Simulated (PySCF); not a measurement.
# Timings for CHLiNO: PBE, B3LYP and more

CHLiNO has 5 atoms, and is taken here with a charge of +1 and with spin multiplicity 1. A run at the B3LYP-D3(BJ)/def2-TZVP level (113 basis functions) took 1.2 s in PySCF, on 1 thread of an Intel Xeon 6975P-C (Granite Rapids). Every run below took under ten seconds.

Neighbour distances: C–O 1.19 Å, C–N 1.16 Å, Li–O 1.77 Å, N–H 1.01 Å. Single points, computed with PySCF 2.14.0 (with in-house routines). Settings: def2-TZVP (113 functions); density fitting. Each run used 1 thread of an Intel Xeon 6975P-C (Granite Rapids).

| Method | Energy (hartree) | HOMO–LUMO gap (eV) | Wall time |
| --- | --- | --- | --- |
| BLYP-D3(BJ) | −176.06695 | 6.62 | 2.4 s |
| PBE-D3(BJ) | −175.88325 | 6.99 | 2.2 s |
| M06-L | −176.08574 | 7.04 | 3.8 s |
| B3LYP-D3(BJ) | −176.09987 | 8.37 | 1.2 s |
| HSE06 | −175.89831 | 8.38 | 2.9 s |
| PBE0-D3(BJ) | −175.88204 | 9.06 | 1.2 s |

No ratio to PBE-D3(BJ) is drawn for the higher levels, because of different settings or a very short run.

Times are wall-clock times, each measured once on a shared host, where other jobs can slow it. Results belong to these settings; their convergence is not shown here.
